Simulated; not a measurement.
# Timings for CH3ClF2Si: PBE, MP2 and more

CH3ClF2Si has 8 atoms, and is taken here with a charge of −1 and with spin multiplicity 2. A run at the MP2/def2-SVP level (93 basis functions) finished in 1.5 s, on 1 thread of an Arm Neoverse V2. Every run below took under a minute.

Neighbour distances: Si–Cl 2.40 Å, Si–F 1.67 Å, Si–C 1.97 Å, C–H 1.10 to 1.11 Å. Single points, computed with an electronic-structure code. Settings: def2-SVP (93 functions); unrestricted. Each run used 1 thread of an Arm Neoverse V2.

| Method | Energy (hartree) | Correlation energy (hartree) | Wall time | Notes |
| --- | --- | --- | --- | --- |
| PBE | −988.44551 | – | 3.6 s |  |
| r²SCAN | −988.87503 | – | 7.8 s |  |
| HF | −986.64856 | – | 1.2 s |  |
| B3LYP | −989.06352 | – | 4.8 s |  |
| ωB97M-V | −988.91442 | – | 19 s |  |
| MP2 | −987.38493 | −0.73637 | 1.5 s | 13 frozen orbitals |

No ratio to PBE is drawn for the higher levels, because of searches for a lower state.

The MP2 run was launched with `dft run in.yaml --threads 1 --pin off --max-ram 3480MiB --events-out events.jsonl --progress --plain --runs-dir runs`.

Each time is the wall time of a single run on a shared host, where other jobs can slow it. The program was a development build of December 2026, and later builds may differ in speed. Unless noted, its times include a search for a lower state from other starts. The results hold for the settings shown, and need not be converged.
